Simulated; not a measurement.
Timings for C2H6AlFS: BLYP, CCSD(T) and more

C2H6AlFS has 11 atoms, and is taken here as neutral and with spin multiplicity 1. A run at the CCSD(T)/def2-TZVPP level (261 basis functions) finished in 2.8 min, on 4 threads of an Arm Neoverse V2. Every run below took under five minutes.

Neighbour distances include: C–S 1.64 Å, Al–F 1.68 Å, Al–C 2.09 Å, C–C 1.47 Å. Single points, run with an electronic-structure code. Hardware for each run: 4 threads of an Arm Neoverse V2.

Method      Basis                       Energy (hartree)  Correlation energy (hartree)  HOMO–LUMO gap (eV)  Dipole (D)  Wall time  Notes
BLYP-D4     def2-TZVPP (261 functions)  −820.36624        –                             1.97                –           2.3 s
revPBE-D4   def2-TZVPP (261 functions)  −820.23507        –                             1.93                –           2.3 s
B97M-V      def2-TZVPP (261 functions)  −820.21236        –                             2.44                –           11 s
r²SCAN-D4   def2-TZVPP (261 functions)  −820.25404        –                             2.31                6.87        5.5 s      also forces
HSE06-D4    def2-TZVPP (261 functions)  −819.92673        –                             3.17                –           3.6 s
PBE0-D4     def2-TZVPP (261 functions)  −819.94976        –                             3.95                –           3.3 s
r²SCAN0-D4  def2-TZVPP (261 functions)  −820.22103        –                             4.23                –           6.0 s
B2PLYP      def2-TZVPP (261 functions)  −820.02226        –                             –                   –           6.0 s      13 frozen orbitals
MP2         def2-QZVPP (491 functions)  −819.16720        −0.91185                      –                   –           24 s       13 frozen orbitals
RPA@PBE     def2-TZVPP (261 functions)  −819.57891        −1.42624                      –                   –           9.0 s      13 frozen orbitals
CCSD(T)     def2-TZVPP (261 functions)  −819.15926        −0.93153                      –                   –           2.8 min    13 frozen orbitals

On like hardware and at like settings, B2PLYP/def2-TZVPP took about 2.7 times as long as BLYP-D4/def2-TZVPP, RPA@PBE/def2-TZVPP about 4.0 times and CCSD(T)/def2-TZVPP about 75 times. No ratio to BLYP-D4/def2-TZVPP is drawn for r²SCAN-D4/def2-TZVPP or MP2/def2-QZVPP, since the runs differ in settings.

The CCSD(T)/def2-TZVPP run was launched with:
    dft run in.yaml --threads 4 --pin off --events-out ev --progress --plain --max-ram 10444MiB

Each time is the wall time of a single run on a host shared with other jobs, which makes it rough. The program was a development build of December 2026, and later builds may differ in speed. Unless noted, its times include a search for a lower state from other starts. Results belong to these settings; their convergence is not shown here.
